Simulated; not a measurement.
# What HF and r²SCAN cost for C7H10O

C7H10O (SMILES C=C(O)C1=CC1CC) has 18 atoms, and is taken here as neutral and with spin multiplicity 1. A run at the r²SCAN-D4/def2-SVP level (162 basis functions) needed 2.0 s, on 2 threads of an Intel Xeon 6975P-C (Granite Rapids). Every run below took under ten seconds.

Neighbour distances: C–O 1.37 Å, C–C 1.31 to 1.53 Å, O–H 0.96 Å, C–H 1.06 to 1.09 Å. Single points, run with an electronic-structure code. Each run used 2 threads of an Intel Xeon 6975P-C (Granite Rapids).

| Method | Basis | Energy (hartree) | HOMO–LUMO gap (eV) | Wall time | Notes |
| --- | --- | --- | --- | --- | --- |
| r²SCAN-D4 | def2-SVP (162 functions) | −347.42094 | 3.74 | 2.0 s | no search from other starts |
| HF | STO-3G (50 functions) | −341.34750 | – | 0.28 s |  |

No ratio is drawn from the two times, since the runs differ in settings.

The r²SCAN-D4/def2-SVP run was launched with `dft run input.yaml --threads 2 --pin off --max-ram 5220MiB --events-out events.jsonl --progress --plain --runs-dir runs`.

Times are wall-clock times, each measured once on a host shared with other jobs, which makes it rough. The program was a development build of December 2026, and later builds may differ in speed. Unless noted, its times include a search for a lower state from other starts. The results hold for the settings shown, and need not be converged.
